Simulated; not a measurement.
# C6H8BN at 3 levels of theory: results, times and hardware

C6H8BN (SMILES C=CN1BC=CC=C1) has 16 atoms, and is taken here as neutral and with spin multiplicity 1. A run at the CCSD(T)/def2-SVP level (152 basis functions) took 27 s, on 4 threads of an Intel Xeon Platinum 8259CL (Cascade Lake). Every run below took under a minute.

Neighbour distances include: C–N 1.38 to 1.42 Å, C–C 1.34 to 1.43 Å, B–N 1.45 Å, B–C 1.51 Å. Single points, run with an electronic-structure code. Each one ran with 4 threads of an Intel Xeon Platinum 8259CL (Cascade Lake).
- MP2 (def2-TZVPP, 360 functions; 8 frozen orbitals): 12 s; energy −312.37346 hartree, correlation energy −1.25538 hartree
- CCSD(T) (def2-SVP, 152 functions; 8 frozen orbitals): 27 s; energy −311.91865 hartree, correlation energy −1.13951 hartree

No ratio is drawn from the two times, since the runs differ in settings.

Another geometry was used too. Neighbour distances include: C–N 1.36 to 1.40 Å, C–C 1.33 to 1.41 Å, B–N 1.43 Å, B–C 1.51 Å. Single point, run with an electronic-structure code. Settings: def2-SVP (152 functions); no search from other starts. r²SCAN-D4 took 1.8 s on 4 threads of an Intel Xeon Platinum 8259CL (Cascade Lake). Result: energy −312.64567 hartree.

The CCSD(T)/def2-SVP run was launched with `dft run input.yaml --threads 4 --pin off --max-ram 7830MiB --events-out events.jsonl --progress --plain --runs-dir runs`.

Times are wall-clock times, each measured once on a shared host, where other jobs can slow it. The times of the program are those of a development build of December 2026. Unless noted, its times include a search for a lower state from other starts. The results hold for the settings shown, and need not be converged.
